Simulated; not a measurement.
How long does RPA@PBE take for Na4N4H8?

Na4N4H8 has 16 atoms, and is taken here as neutral and with spin multiplicity 1. A run at the RPA@PBE/def2-TZVP level (300 basis functions) finished in 16 s, on 4 threads of an Arm Neoverse V2, building on an earlier run. Every run below took under a minute.

Neighbour distances: Na–Na 3.77 Å, Na–N 2.27 Å, N–H 1.04 Å. Single points, computed with an electronic-structure code. Settings: no search from other starts. Hardware for each run: 4 threads of an Arm Neoverse V2.

Method      Basis                      Energy (hartree)  Correlation energy (hartree)  HOMO–LUMO gap (eV)  Wall time  Notes
BLYP-D4     def2-TZVP (300 functions)  −873.18974        –                             2.55                5.5 s      started from an earlier run
PBE-D4      def2-TZVP (300 functions)  −872.50765        –                             2.61                5.0 s      started from an earlier run; also forces
r²SCAN-D4   def2-TZVP (300 functions)  −872.98624        –                             3.22                8.5 s      started from an earlier run
HF          STO-3G (64 functions)      −859.11997        –                             18.64               0.25 s
BHLYP-D4    def2-TZVP (300 functions)  −873.07029        –                             6.10                8.0 s      started from an earlier run
PBE0-D4     def2-TZVP (300 functions)  −872.56745        –                             4.45                7.5 s      started from an earlier run
r²SCANh-D4  def2-TZVP (300 functions)  −872.95980        –                             3.87                12 s       started from an earlier run
MP2         def2-TZVP (300 functions)  −871.68339        −1.61338                      –                   8.5 s      8 frozen orbitals; started from an earlier run
RPA@PBE     def2-TZVP (300 functions)  −872.48882        −2.48013                      –                   16 s       8 frozen orbitals; started from an earlier run

No ratio to PBE-D4/def2-TZVP is drawn for the higher levels, since the runs differ in settings.

The RPA@PBE/def2-TZVP run was launched with:
    dft run in.yaml --threads 4 --pin off --events-out ev --progress --plain --max-ram 4787MiB

Each time is the wall time of a single run on a host shared with other jobs, which makes it rough. The times of the program are those of a development build of December 2026. The results hold for the settings shown, and need not be converged.
